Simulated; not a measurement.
How long does PBE0 take for C6H18W2?

C6H18W2 has 26 atoms, and is taken here with a charge of +1 and with spin multiplicity 2. A run at the PBE0-D4/def2-TZVP level (374 basis functions) finished in 2.7 min, on 4 threads of an Arm Neoverse V2. Every run below took under five minutes.

Neighbour distances: W–W 2.31 Å, W–C 2.11 Å, C–H 1.10 to 1.11 Å. Single points, run with an electronic-structure code. Settings: def2-TZVP (374 functions); unrestricted; no search from other starts; core potential. Each run used 4 threads of an Arm Neoverse V2.

Method     Energy (hartree)  Wall time  Notes
PBE-D4     −373.24223        43 s       started from an earlier run
revPBE-D4  −373.62484        43 s       started from an earlier run
PBE0-D4    −373.15901        2.7 min

No ratio to PBE-D4 is drawn for PBE0-D4, since the runs differ in settings.

The PBE0-D4 run was launched with:
    dft run in.yaml --threads 4 --pin off --events-out ev --progress --plain --max-ram 6963MiB

Times are wall-clock times, each measured once on a shared host, where other jobs can slow it. The times of the program are those of a development build of December 2026. The results hold for the settings shown, and need not be converged.
